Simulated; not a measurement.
# The cost of calculations on AlP

The system is a periodic cell of composition AlP. A run at the HSE06 level (8 atoms, 4×2×2 k mesh) needed 25 s, on 8 threads of an Intel Xeon Platinum 8375C (Ice Lake).

Cell: 8 atoms, edges of 3.832, 6.323 and 6.713 Å, angles of 90°, 20.33 Å³ per atom. Single points with forces, stress and bands on a path, run with an electronic-structure code. Settings: plane waves to 420 eV with PAW (an earlier set); no spin polarisation. Hardware for each run: 8 threads of an Intel Xeon Platinum 8375C (Ice Lake).
- PBEsol (8×4×4 mesh): 7.4 s; gap 1.74 eV, pressure 0.6 GPa, largest force 0.001 eV/Å
- HSE06 (4×2×2 mesh; also fields on a grid): 25 s; gap 2.59 eV, pressure 0.9 GPa, largest force 0.013 eV/Å

No ratio is drawn from the two times, since the runs differ in settings.

The HSE06 run was launched with `dft run input.yaml --threads 8 --pin off --max-ram 22528MiB --backend cpu --events-out ev --progress --plain --runs-dir out`.

Each time is the wall time of a single run on a shared host, where other jobs can slow it. The times of the program are those of a development build of December 2026. Gaps are read on the k mesh, which can miss the band edges. The results hold for the settings shown, and need not be converged.
